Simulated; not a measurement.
# Timings for C3H12AlSb: PBE, PBE0 and more

C3H12AlSb has 17 atoms, and is taken here with a charge of −1 and with spin multiplicity 2. A run at the PBE0-D4/def2-TZVPD level (318 basis functions) took 9.0 s, on one NVIDIA H100 GPU and 2 threads of an AMD EPYC 7R13 (Zen 3). Every run below took under a minute.

Neighbour distances: Al–Sb 2.78 Å, C–Sb 2.16 Å, Al–H 1.60 Å, C–H 1.10 Å. Single points, run with an electronic-structure code. Settings: def2-TZVPD (318 functions); unrestricted; no search from other starts; core potential. Each run used one NVIDIA H100 GPU and 2 threads of an AMD EPYC 7R13 (Zen 3).
- PBE-D4 (started from an earlier run): 9.0 s; energy −603.92259 hartree
- PBE0-D4: 9.0 s; energy −603.97849 hartree
- r²SCANh-D4 (started from an earlier run): 14 s; energy −604.20064 hartree

No ratio to PBE-D4 is drawn for PBE0-D4 or r²SCANh-D4, because of different settings or a start from an earlier run. The highest filled level lies above zero in at least one run, where the extra charge is then held only by the finite basis.

The PBE0-D4 run was launched with `dft run in.yaml --threads 2 --pin off --events-out ev --progress --plain --max-ram 32768MiB --backend cuda --devices 0, --max-vram 18GiB`.

Times are wall-clock times, each measured once on a host shared with other jobs, which makes it rough. Other jobs may have used the GPU too. The times of the program are those of a development build of December 2026. Results belong to these settings; their convergence is not shown here.
